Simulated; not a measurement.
# Timings for C3H7AlSi: LDA, CCSD(T) and more

C3H7AlSi (SMILES CC1=C[SiH]1[AlH2]) has 12 atoms, and is taken here as neutral and with spin multiplicity 1. A run at the CCSD(T)/def2-TZVPP level (275 basis functions) needed 43 s, on 4 threads of an Intel Xeon 6975P-C (Granite Rapids).

Neighbour distances include: Al–Si 2.43 Å, Si–C 1.84 to 1.85 Å, C–C 1.32 to 1.48 Å, Si–H 1.49 Å. Single points, computed with an electronic-structure code. Hardware for each run: 4 threads of an Intel Xeon 6975P-C (Granite Rapids).

| Method | Basis | Energy (hartree) | Correlation energy (hartree) | HOMO–LUMO gap (eV) | Dipole (D) | Wall time | Notes |
| --- | --- | --- | --- | --- | --- | --- | --- |
| LDA | def2-TZVPP (275 functions) | −647.09127 | – | 2.96 | – | 1.1 s |  |
| revPBE-D4 | def2-TZVPP (275 functions) | −650.31130 | – | 3.12 | – | 1.3 s |  |
| B97M-V | def2-TZVPP (275 functions) | −650.30945 | – | 3.36 | – | 4.4 s |  |
| r²SCAN-D4 | def2-TZVPP (275 functions) | −650.30096 | – | 3.47 | 1.37 | 3.0 s | also forces |
| CAM-B3LYP-D4 | def2-TZVPP (275 functions) | −650.37104 | – | 6.98 | – | 2.4 s |  |
| HSE06-D4 | def2-TZVPP (275 functions) | −650.03120 | – | 4.06 | – | 2.6 s |  |
| PBE0-D4 | def2-TZVPP (275 functions) | −650.05171 | – | 4.81 | – | 2.3 s |  |
| B2PLYP | def2-TZVPP (275 functions) | −650.07515 | – | – | – | 3.9 s | 13 frozen orbitals |
| MP2 | def2-QZVPP (521 functions) | −649.25601 | −0.73044 | – | – | 17 s | 13 frozen orbitals |
| RPA@PBE | def2-TZVPP (275 functions) | −649.64754 | −1.20131 | – | – | 3.5 s | 13 frozen orbitals |
| CCSD(T) | def2-TZVPP (275 functions) | −649.27576 | −0.77113 | – | – | 43 s | 13 frozen orbitals |

At the same numerical settings on the same kind of machine, B2PLYP/def2-TZVPP took about 3.6 times as long as LDA/def2-TZVPP, RPA@PBE/def2-TZVPP about 3.1 times and CCSD(T)/def2-TZVPP about 39 times. No ratio to LDA/def2-TZVPP is drawn for r²SCAN-D4/def2-TZVPP or MP2/def2-QZVPP, since the runs differ in settings.

The CCSD(T)/def2-TZVPP run was launched with `dft run in.yaml --threads 4 --pin off --events-out ev --progress --plain --max-ram 10444MiB`.

Times are wall-clock times, each measured once on a shared host, where other jobs can slow it. The times of the program are those of a development build of December 2026. Unless noted, its times include a search for a lower state from other starts. Results belong to these settings; their convergence is not shown here.
